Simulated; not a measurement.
# The cost of calculations on C3H7BO2

C3H7BO2 (SMILES BC1OCC1O) has 13 atoms, and is taken here as neutral and with spin multiplicity 1. A run at the CCSD(T)/def2-SVP level (119 basis functions) finished in 6.6 s, on 2 threads of an Intel Xeon 6975P-C (Granite Rapids). Every run below took under ten seconds.

Neighbour distances include: C–O 1.41 to 1.45 Å, C–C 1.54 to 1.55 Å, B–C 1.57 Å, O–H 0.97 Å. Single points, run with an electronic-structure code. Each one ran with 2 threads of an Intel Xeon 6975P-C (Granite Rapids).

| Method | Basis | Energy (hartree) | Correlation energy (hartree) | HOMO–LUMO gap (eV) | Dipole (D) | Wall time | Notes |
| --- | --- | --- | --- | --- | --- | --- | --- |
| PBE0 | def2-SVPD (182 functions) | −293.21509 | – | 5.85 | 3.00 | 3.3 s | also forces |
| MP2 | def2-TZVPP (284 functions) | −293.19643 | −1.06868 | – | – | 5.4 s | 6 frozen orbitals |
| CCSD(T) | def2-SVP (119 functions) | −292.72275 | −0.93573 | – | – | 6.6 s | 6 frozen orbitals |

No ratio to PBE0/def2-SVPD is drawn for MP2/def2-TZVPP or CCSD(T)/def2-SVP, since the runs differ in settings.

Another geometry was used too. Neighbour distances include: C–O 1.39 to 1.45 Å, C–C 1.53 to 1.56 Å, B–C 1.56 Å, O–H 0.96 Å. Single point, computed with an electronic-structure code. Settings: def2-SVP (119 functions); no search from other starts. r²SCAN-D4 took 1.2 s on 2 threads of an Intel Xeon 6975P-C (Granite Rapids). Result: energy −293.35360 hartree, HOMO–LUMO gap 3.44 eV.

The CCSD(T)/def2-SVP run was launched with `dft run input.yaml --threads 2 --pin off --max-ram 5220MiB --events-out events.jsonl --progress --plain --runs-dir runs`.

Times are wall-clock times, each measured once on a host shared with other jobs, which makes it rough. The times of the program are those of a development build of December 2026. Unless noted, its times include a search for a lower state from other starts. The results hold for the settings shown, and need not be converged.
